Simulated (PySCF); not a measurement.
# C4H6F4O: results and run times by method

C4H6F4O (SMILES OC(C(F)F)C(F)CF) has 15 atoms, and is taken here as neutral and with spin multiplicity 1. An NMR calculation at the PBE0/6-311G** level (198 basis functions) needed 29 s in PySCF, on 1 thread of an Arm Neoverse V1. Every run below took under a minute.

Neighbour distances include: C–F 1.35 to 1.38 Å, C–O 1.40 Å, C–C 1.53 to 1.54 Å, O–H 0.97 Å. NMR calculations with field gradients, run with PySCF 2.14.0 (with in-house routines). Settings: density fitting. Each run used 1 thread of an Arm Neoverse V1.
- B97-2 (pcSseg-1, 183 functions): 25 s; mean C shielding 92.7 ppm, mean H shielding 27.33 ppm, HOMO–LUMO gap 9.16 eV
- PBE0 (6-311G**, 198 functions): 29 s; mean C shielding 97.0 ppm, mean H shielding 27.68 ppm, HOMO–LUMO gap 9.36 eV

No cost ratio is given, since the runs differ in settings.

Times are wall-clock times, each measured once on a host shared with other jobs, which makes it rough. The results hold for the settings shown, and need not be converged.
